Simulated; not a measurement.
C4H8GaNO at 3 levels of theory: results, times and hardware

C4H8GaNO (SMILES CO[CH](C#N)[GaH][CH3]) has 15 atoms, and is taken here as neutral and with spin multiplicity 1. A run at the CCSD(T)/def2-SVP level (156 basis functions) took 2.4 min, on 2 threads of an Intel Xeon at 2.5 GHz (Skylake/Cascade Lake).

Neighbour distances include: Ga–C 1.98 to 2.03 Å, C–O 1.42 to 1.43 Å, C–N 1.16 Å, C–C 1.46 Å. Single points, run with an electronic-structure code. Hardware for each run: 2 threads of an Intel Xeon at 2.5 GHz (Skylake/Cascade Lake).

Method   Basis                       Energy (hartree)  Correlation energy (hartree)  Wall time  Notes
MP2      def2-TZVPP (346 functions)  −2210.08057       −1.32230                      55 s       15 frozen orbitals
CCSD(T)  def2-SVP (156 functions)    −2209.36406       −1.18252                      2.4 min    15 frozen orbitals

No cost ratio is given, since the runs differ in settings.

Another geometry was used too. Neighbour distances include: Ga–C 2.05 to 2.08 Å, C–O 1.41 to 1.44 Å, C–N 1.15 Å, C–C 1.42 Å. Single point, run with an electronic-structure code. Settings: def2-SVP (156 functions); no search from other starts. r²SCAN-D4 took 5.7 s on 2 threads of an Intel Xeon at 2.5 GHz (Skylake/Cascade Lake). Result: energy −2211.36646 hartree, HOMO–LUMO gap 4.42 eV.

The CCSD(T)/def2-SVP run was launched with:
    dft run input.yaml --threads 2 --pin off --max-ram 5220MiB --events-out events.jsonl --progress --plain --runs-dir runs

Each time is the wall time of a single run on a host shared with other jobs, which makes it rough. The program was a development build of December 2026, and later builds may differ in speed. Unless noted, its times include a search for a lower state from other starts. Results belong to these settings; their convergence is not shown here.
